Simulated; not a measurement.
# The cost of calculations on CaH12O6Br2

The system is a periodic cell of composition CaH12O6Br2. A run at the HSE06 level (21 atoms, 6×6×2 k mesh) needed 5.6 min, on 6 threads of an Intel Xeon Platinum 8488C (Sapphire Rapids). Every run below took under ten minutes.

Cell: 21 atoms, space group P321, edges of 8.054, 8.054 and 4.087 Å, angles of 90°, 90° and 120°, 10.93 Å³ per atom. Single points with forces, stress, DOS, Bader charges, populations and fields on a grid, run with an electronic-structure code. Settings: no spin polarisation. Each one ran with 6 threads of an Intel Xeon Platinum 8488C (Sapphire Rapids).

| Method | Basis | k mesh | Gap (eV) | Pressure (GPa) | Largest force (eV/Å) | Wall time | Notes |
| --- | --- | --- | --- | --- | --- | --- | --- |
| r²SCAN | PAW (an earlier set), 500 eV | 6×6×6 | 4.72 | −0.2 | 0.024 | 1.9 min | also bands on a path |
| HSE06 | PAW (an earlier set), 420 eV | 6×6×2 | 5.46 | 0.4 | 0.232 | 5.6 min | also bands on a path |
| PBE0 | PAW (an earlier set), 420 eV | 6×6×2 | 6.20 | 0.3 | 0.232 | 2.8 min |  |

No ratio to r²SCAN is drawn for HSE06 or PBE0, since the runs differ in settings.

Starting cell: 21 atoms, space group P321, edges of 8.164, 8.164 and 4.016 Å, angles of 90°, 90° and 120°, 11.04 Å³ per atom. Relaxation of cell and atoms, run with an electronic-structure code. Settings: plane waves to 500 eV with PAW (an earlier set); a 6×6×2 k mesh; no spin polarisation. r²SCAN took 81 s on 6 threads of an Intel Xeon Platinum 8488C (Sapphire Rapids). Result: relaxed volume 10.93 Å³/atom, gap 4.70 eV.

The HSE06 run was launched with `dft run input.yaml --threads 6 --pin off --max-ram 14336MiB --backend cpu --events-out ev --progress --plain --runs-dir out`.

Each time is the wall time of a single run on a host shared with other jobs, which makes it rough. The times of the program are those of a development build of December 2026. Gaps are read on the k mesh, which can miss the band edges. The 6×6×2 mesh is coarse, and a denser one would cost more. The results hold for the settings shown, and need not be converged.
